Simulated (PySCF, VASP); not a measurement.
# BHF2: results and run times by method

The system is BHF2 in a periodic box. A run at the G₀W₀@PBE0 level (4 atoms, 1×1×1 k mesh) finished in 21 s in PySCF, on 2 threads of an Intel Xeon at 2.5 GHz (Skylake/Cascade Lake), building on an earlier run.

Cell: 4 atoms, edges of 12.000, 11.000 and 11.000 Å, angles of 90°. Single points, computed with PySCF 2.14.0. Settings: Gaussian basis cc-pvdz (all-electron); a 1×1×1 k mesh; no spin polarisation; integrals read from an earlier run. Each run used 2 threads of an Intel Xeon at 2.5 GHz (Skylake/Cascade Lake).

| Method | Gap (eV) | Correlation energy (eV/atom) | Wall time | Notes |
| --- | --- | --- | --- | --- |
| RPA@PBE | – | −4.638 | 24 s | 3 frozen bands; time includes a second solve with a finite-size correction |
| G₀W₀@PBE0 | 16.27 | – | 21 s | 3 frozen bands |

No cost ratio is given, because of a start from an earlier run. The 16.27 eV of G₀W₀@PBE0 is a quasiparticle gap; its starting point has 10.45 eV.

Cell: 4 atoms, edges of 12.000, 11.000 and 11.000 Å, angles of 90°. Its atoms' positions may differ from those above. Single point with forces, computed with VASP 6.6.1. Settings: plane waves to 520 eV with PAW (B, F, H); a 1×1×1 k mesh; no spin polarisation. AM05 result: gap 0.96 eV, largest force 0.624 eV/Å.

The forces show that the atoms are well away from equilibrium.

The G₀W₀@PBE0 run was launched with `OMP_NUM_THREADS=2 python -u run.py > log`.

Times are wall-clock times, each measured once on a host shared with other jobs, which makes it rough. Gaps lie between the cell's highest filled and lowest empty level on the k mesh. The results hold for the settings shown, and need not be converged.
